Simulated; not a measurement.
# Si9H13Cl at 10 levels of theory: results, times and hardware

Si9H13Cl has 23 atoms, and is taken here as neutral and with spin multiplicity 1. A run at the CCSD(T)/def2-TZVPP level took 84 s, on one NVIDIA H100 GPU and 4 threads of an AMD EPYC 7R13 (Zen 3). Every run below took under five minutes.

Neighbour distances: Si–Si 2.30 to 2.68 Å, Cl–H 1.30 Å, Si–H 1.49 to 1.76 Å. No bond of normal length joins Si9H12 and HCl, which come within 2.59 Å. Single points, run with an electronic-structure code. Settings: def2-TZVPP. Each one ran with one NVIDIA H100 GPU and 4 threads of an AMD EPYC 7R13 (Zen 3).

| Method | Energy (hartree) | Dipole (D) | Wall time | Notes |
| --- | --- | --- | --- | --- |
| LDA | −3061.58736 | 1.11 | 2.5 s | also forces |
| PBE-D4 | −3072.05747 | 1.00 | 2.4 s | also forces |
| B97M-V | −3072.78179 | 0.80 | 4.5 s | also forces |
| r²SCAN-D4 | −3073.28768 | 1.14 | 2.9 s | also forces |
| B3LYP-D4 | −3073.78254 | 0.97 | 3.4 s | also forces |
| PBE0-D4 | −3072.34285 | 1.11 | 2.9 s | also forces |
| ωB97M-V | −3073.29350 | 0.90 | 5.0 s | also forces |
| B2PLYP | −3072.28286 | – | 3.7 s |  |
| MP2 | −3068.79729 | – | 3.1 s |  |
| CCSD(T) | −3069.01275 | – | 84 s |  |

No ratio to PBE-D4 is drawn for the higher levels, because of different settings or a GPU on a shared host.

Times are wall-clock times, each measured once on a host shared with other jobs, which makes it rough. Other jobs may have used the GPU too. The times of the program are those of a development build of December 2026. Unless noted, its times include a search for a lower state from other starts. Results belong to these settings; their convergence is not shown here.
